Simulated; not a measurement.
How long does r²SCAN take for AlBSiH2?

AlBSiH2 has 5 atoms, and is taken here with a charge of +1 and with spin multiplicity 2. A run at the r²SCAN-D4/def2-SVP level (60 basis functions) finished in 4.8 s, on 1 thread of an Arm Neoverse V2.

Neighbour distances: B–Si 1.83 Å, Al–B 2.03 Å, Si–H 1.47 Å, B–H 1.18 Å. Single points, run with an electronic-structure code. Settings: unrestricted. Each one ran with 1 thread of an Arm Neoverse V2.

Method     Basis                    Energy (hartree)  Wall time  Notes
r²SCAN-D4  def2-SVP (60 functions)  −557.29891        4.8 s      no search from other starts
HF         STO-3G (25 functions)    −549.85111        0.52 s

No cost ratio is given, since the runs differ in settings. ⟨S²⟩ of the unrestricted determinant reaches 1.37, against 0.75 for a pure spin state.

The r²SCAN-D4/def2-SVP run was launched with:
    dft run input.yaml --threads 1 --pin off --max-ram 2610MiB --events-out events.jsonl --progress --plain --runs-dir runs

Each time is the wall time of a single run on a host shared with other jobs, which makes it rough. The program was a development build of December 2026, and later builds may differ in speed. Unless noted, its times include a search for a lower state from other starts. Results belong to these settings; their convergence is not shown here.
